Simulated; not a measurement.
# Timings for Ru7: PBE, MP2 and more

Ru7 has 7 atoms, and is taken here with a charge of +1 and with spin multiplicity 4, which need not be its ground state. A run at the MP2/def2-TZVP level (280 basis functions) took 3.0 min, on 4 threads of an Intel Xeon 6975P-C (Granite Rapids), building on an earlier run.

Neighbour distances: Ru–Ru 2.31 to 3.45 Å. Single points, computed with an electronic-structure code. Settings: def2-TZVP (280 functions); unrestricted; no search from other starts; core potential; started from an earlier run. Hardware for each run: 4 threads of an Intel Xeon 6975P-C (Granite Rapids).

| Method | Energy (hartree) | Correlation energy (hartree) | Wall time | Notes |
| --- | --- | --- | --- | --- |
| PBE-D4 | −664.54224 | – | 14 s |  |
| r²SCAN-D4 | −664.51891 | – | 79 s |  |
| LC-ωPBE | −663.93672 | – | 75 s |  |
| PBE0-D4 | −664.01073 | – | 2.2 min |  |
| MP2 | −661.64999 | −3.30027 | 3.0 min | no frozen orbitals |

No ratio to PBE-D4 is drawn for the higher levels, because of a start from an earlier run. ⟨S²⟩ of the unrestricted determinant reaches 12.55, against 3.75 for a pure spin state.

The MP2 run was launched with `dft run in.yaml --threads 4 --pin off --events-out ev --progress --plain --max-ram 4787MiB`.

Each time is the wall time of a single run on a shared host, where other jobs can slow it. The times of the program are those of a development build of December 2026. Results belong to these settings; their convergence is not shown here.
